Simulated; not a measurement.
# How long does PBE0 take for Li4F4?

Li4F4 has 8 atoms, and is taken here with a charge of +1 and with spin multiplicity 2. A run at the PBE0-D4/def2-TZVP level (180 basis functions) finished in 13 s, on 4 threads of an Arm Neoverse V1, building on an earlier run.

Neighbour distances: Li–F 1.81 Å, Li–Li 2.43 Å. Single points, computed with an electronic-structure code. Settings: def2-TZVP (180 functions); unrestricted; no search from other starts; started from an earlier run. Each one ran with 4 threads of an Arm Neoverse V1.
- PBE-D4: 4.4 s; energy −429.27193 hartree
- r²SCAN-D4: 18 s; energy −429.55555 hartree
- PBE0-D4: 13 s; energy −429.25196 hartree

No ratio to PBE-D4 is drawn for r²SCAN-D4 or PBE0-D4, because of a start from an earlier run.

The PBE0-D4 run was launched with `dft run in.yaml --threads 4 --pin off --events-out ev --progress --plain --max-ram 3916MiB`.

Times are wall-clock times, each measured once on a shared host, where other jobs can slow it. The program was a development build of December 2026, and later builds may differ in speed. The results hold for the settings shown, and need not be converged.
